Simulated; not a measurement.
C3H6O2Si: results and run times by method

C3H6O2Si has 12 atoms, and is taken here as neutral and with spin multiplicity 1. A run at the CCSD(T)/def2-TZVPP level (281 basis functions) needed 7.1 min, on 4 threads of an Arm Neoverse V1.

Neighbour distances include: Si–C 1.89 Å, C–O 1.24 to 1.44 Å, C–C 1.39 Å, Si–H 1.48 to 1.49 Å. Single points, computed with an electronic-structure code. Each run used 4 threads of an Arm Neoverse V1.

Method     Basis                       Energy (hartree)  Correlation energy (hartree)  HOMO–LUMO gap (eV)  Dipole (D)  Wall time  Notes
PBE-D4     def2-TZVPP (281 functions)  −557.38605        –                             2.24                3.76        4.2 s      also forces
r²SCAN-D4  def2-TZVPP (281 functions)  −557.66784        –                             2.81                3.93        7.5 s      also forces
PBE0-D4    def2-TZVPP (281 functions)  −557.41241        –                             4.77                –           6.5 s
ωB97M-V    def2-TZVPP (281 functions)  −557.71445        –                             9.38                4.13        20 s       also forces
ωB97X-V    def2-TZVPP (281 functions)  −557.70086        –                             9.61                –           13 s
B2PLYP     def2-TZVPP (281 functions)  −557.51085        –                             –                   –           13 s       10 frozen orbitals
MP2        def2-QZVPP (535 functions)  −556.87451        −1.13150                      –                   –           42 s       10 frozen orbitals
CCSD(T)    def2-TZVPP (281 functions)  −556.87095        −1.14904                      –                   –           7.1 min    10 frozen orbitals

At the same numerical settings on the same kind of machine, r²SCAN-D4/def2-TZVPP took about 1.8 times as long as PBE-D4/def2-TZVPP, and ωB97M-V/def2-TZVPP about 4.7 times. No ratio to PBE-D4/def2-TZVPP is drawn for the other higher levels, since the runs differ in settings.

The CCSD(T)/def2-TZVPP run was launched with:
    dft run in.yaml --threads 4 --pin off --events-out ev --progress --plain --max-ram 10444MiB

Times are wall-clock times, each measured once on a shared host, where other jobs can slow it. The times of the program are those of a development build of December 2026. Unless noted, its times include a search for a lower state from other starts. The results hold for the settings shown, and need not be converged.
